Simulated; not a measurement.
# How long does r²SCAN take for CH4BeSeSi?

CH4BeSeSi has 8 atoms, and is taken here as neutral and with spin multiplicity 1. A run at the r²SCAN-D4/def2-SVP level (93 basis functions) took 1.7 s, on 2 threads of an Arm Neoverse V1. Every run below took under ten seconds.

Neighbour distances: Si–Se 2.37 Å, Be–Se 2.06 Å, Be–Si 2.13 Å, C–H 1.08 Å. No bond of normal length joins CH4 and BeSiSe, which come within 3.17 Å. Single points, run with an electronic-structure code. Each one ran with 2 threads of an Arm Neoverse V1.
- r²SCAN-D4 (def2-SVP, 93 functions; no search from other starts): 1.7 s; energy −2745.76845 hartree
- HF (STO-3G, 41 functions): 0.24 s; energy −2713.30485 hartree

No ratio is drawn from the two times, since the runs differ in settings.

The r²SCAN-D4/def2-SVP run was launched with `dft run input.yaml --threads 2 --pin off --max-ram 4350MiB --events-out events.jsonl --progress --plain --runs-dir runs`.

Times are wall-clock times, each measured once on a shared host, where other jobs can slow it. The times of the program are those of a development build of December 2026. Unless noted, its times include a search for a lower state from other starts. Results belong to these settings; their convergence is not shown here.
